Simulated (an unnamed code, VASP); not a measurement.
What r²SCAN cost for Sr2PbSe3

The system is a crystal of composition Sr2PbSe3. A relaxation of cell and atoms at the r²SCAN+rVV10 level (6 atoms, 4×4×6 k mesh) finished in 2.0 min in the unnamed code, on 2 threads of an Arm Neoverse V2.

Starting cell: 6 atoms, space group Cmmm, edges of 7.755, 7.755 and 4.542 Å, angles of 90°, 90° and 133.7°, 32.92 Å³ per atom. Relaxation of cell and atoms, computed with the unnamed code. Further output: fields on a grid. Settings: plane waves to 500 eV with PAW; a 4×4×6 k mesh; no spin polarisation. r²SCAN+rVV10 took 2.0 min on 2 threads of an Arm Neoverse V2. Result: relaxed volume 33.53 Å³/atom, gap 2.21 eV.

The cell is the same as at the start above. Single point with forces, stress and fields on a grid, computed with VASP 6.6.1. Settings: plane waves to 520 eV with PAW (Pb_d, Se, Sr_sv); a 4×4×4 k mesh; no spin polarisation; PBEsol. Result: gap 1.84 eV, pressure 0.1 GPa, largest force 0.011 eV/Å.

A busy host probably lengthened the run of PBEsol.

The r²SCAN+rVV10 run was launched with:
    dft run input.yaml --threads 2 --pin off --max-ram 2211MiB --backend cpu --events-out ev --progress --plain --runs-dir out

Times are wall-clock times, each measured once on a host shared with other jobs, which makes it rough. The times of the unnamed code are those of a development build of December 2026. Gaps are read on the k mesh, which can miss the band edges. Results belong to these settings; their convergence is not shown here.
